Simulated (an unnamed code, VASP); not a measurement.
# Li2BrF: results and run times by method

The system is a crystal of composition Li2BrF. A run at the G₀W₀@PBE level (4 atoms, 4×4×4 k mesh) needed 2.9 min in the unnamed code, on 2 threads of an Arm Neoverse V2.

Cell: 4 atoms, space group R-3m, edges of 5.824 Å, angles of 34.7°, 14.26 Å³ per atom. Single points, computed with the unnamed code. Settings: no spin polarisation.

| Method | Basis | k mesh | Gap (eV) | Pressure (GPa) | Largest force (eV/Å) | Correlation energy (eV/atom) | Wall time | Hardware | Notes |
| --- | --- | --- | --- | --- | --- | --- | --- | --- | --- |
| PBE | PAW, 420 eV | 8×8×8 | 3.44 | 1.1 | 0.007 | – | 2.0 s | 2 threads, Arm Neoverse V1 | also forces, stress and bands on a path |
| r²SCAN | PAW, 500 eV | 8×8×8 | 4.09 | 0.0 | 0.001 | – | 4.5 s | 2 threads, Arm Neoverse V1 | also forces and stress |
| HSE06 | PAW, 420 eV | 4×4×4 | 4.68 | 0.2 | 0.016 | – | 10 s | 4 threads, Intel Xeon Platinum 8488C (Sapphire Rapids) | also forces and stress |
| HSE06 | PAW, 420 eV | 6×6×6 | 4.68 | 0.1 | 0.014 | – | 42 s | 4 threads, Arm Neoverse V2 | also forces, stress and bands on a path |
| RPA@PBE | norm-conserving potentials, 1320 eV | 4×4×4 | – | – | – | −6.816 | 9.1 min | 1 × NVIDIA H100 + 2 threads, AMD EPYC 7R13 (Zen 3) | response to 284 eV, extrapolated |
| G₀W₀@HSE06 | PAW, 420 eV | 4×4×4 | 6.50 | – | – | – | 2.2 min | 2 threads, Arm Neoverse V2 | 214 empty bands; screening to 140 eV; contour deformation |
| G₀W₀@LDA | PAW, 420 eV | 4×4×4 | 5.73 | – | – | – | 53 s | 2 threads, Arm Neoverse V2 | 214 empty bands; screening to 140 eV; contour deformation |
| G₀W₀@PBE | PAW, 420 eV | 4×4×4 | 6.03 | – | – | – | 2.9 min | 2 threads, Arm Neoverse V2 | 394 empty bands; screening to 210 eV; contour deformation |

No ratio to PBE is drawn for the higher levels, since the runs differ in hardware or settings. The 6.50 eV of G₀W₀@HSE06 is a quasiparticle gap; its starting point has 4.68 eV.

The cell is the same as above. Single points, run with VASP 6.6.1. Settings: no spin polarisation.

| Method | Basis | k mesh | Gap (eV) | Largest force (eV/Å) | Notes |
| --- | --- | --- | --- | --- | --- |
| PBE | PAW (Br, F, Li_sv), 520 eV | 6×6×6 | 3.45 | 0.007 | also forces and stress |
| r²SCAN | PAW (Br, F, Li_sv), 520 eV | 6×6×6 | 4.16 | 0.014 | also forces and stress |
| HSE06 | PAW (Br, F, Li_sv), 520 eV | 8×8×1 | 4.69 | 0.030 | symmetry off; also forces and stress |
| G₀W₀@PBE | PAW (Br_GW, F_GW, Li_GW), 500 eV | 6×6×6 | 5.64 | – | 100 bands; screening to 80 eV; PRECFOCK = Fast |

From PBE to r²SCAN the gap goes from 3.45 to 4.16 eV. The 5.64 eV of G₀W₀@PBE is a quasiparticle gap; its starting point has 3.42 eV.

Starting cell: 4 atoms, space group R-3m, edges of 5.914 Å, angles of 34.3°, 14.68 Å³ per atom. Relaxation of cell and atoms, computed with VASP 6.6.1. Settings: plane waves to 600 eV with PAW (Br, F, Li_sv); an 8×8×8 k mesh; no spin polarisation. r²SCAN result: relaxed volume 14.04 Å³/atom, gap 4.16 eV.

The G₀W₀@PBE (unnamed code) run was launched with `dft run input.yaml --threads 2 --pin off --max-ram 3686MiB --backend cpu --events-out ev --progress --plain --runs-dir out`.

Each time is the wall time of a single run on a shared host, where other jobs can slow it. Other jobs may have used the GPU too. The unnamed code was a development build of December 2026, and later builds may differ in speed. Gaps are read on the k mesh, which can miss the band edges. The 8×8×1 mesh is coarse, and a denser one would cost more. The results hold for the settings shown, and need not be converged.
